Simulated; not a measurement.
# Timings for CSSnZn: HF and r²SCAN

CSSnZn (SMILES [C]1=[S]2[Zn][Sn-]12) has 4 atoms, and is taken here with a charge of −1 and with spin multiplicity 2. A run at the r²SCAN-D4/def2-SVPD level (113 basis functions) took 6.3 s, on 2 threads of an Arm Neoverse V2. Every run below took under a minute.

Neighbour distances include: Zn–Sn 2.53 Å, Sn–S 2.64 Å, Sn–C 2.19 Å, Zn–S 2.76 Å. Single points, run with an electronic-structure code. Settings: unrestricted. Each run used 2 threads of an Arm Neoverse V2.

| Method | Basis | Energy (hartree) | Wall time | Notes |
| --- | --- | --- | --- | --- |
| r²SCAN-D4 | def2-SVPD (113 functions) | −2429.57845 | 6.3 s | no search from other starts; core potential |
| HF | STO-3G (59 functions) | −8151.14181 | 55 s |  |

No ratio is drawn from the two times, since the runs differ in settings. ⟨S²⟩ of the unrestricted determinant reaches 2.72, against 0.75 for a pure spin state.

The r²SCAN-D4/def2-SVPD run was launched with `dft run input.yaml --threads 2 --pin off --max-ram 4350MiB --events-out events.jsonl --progress --plain --runs-dir runs`.

Times are wall-clock times, each measured once on a shared host, where other jobs can slow it. The times of the program are those of a development build of December 2026. Unless noted, its times include a search for a lower state from other starts. The results hold for the settings shown, and need not be converged.
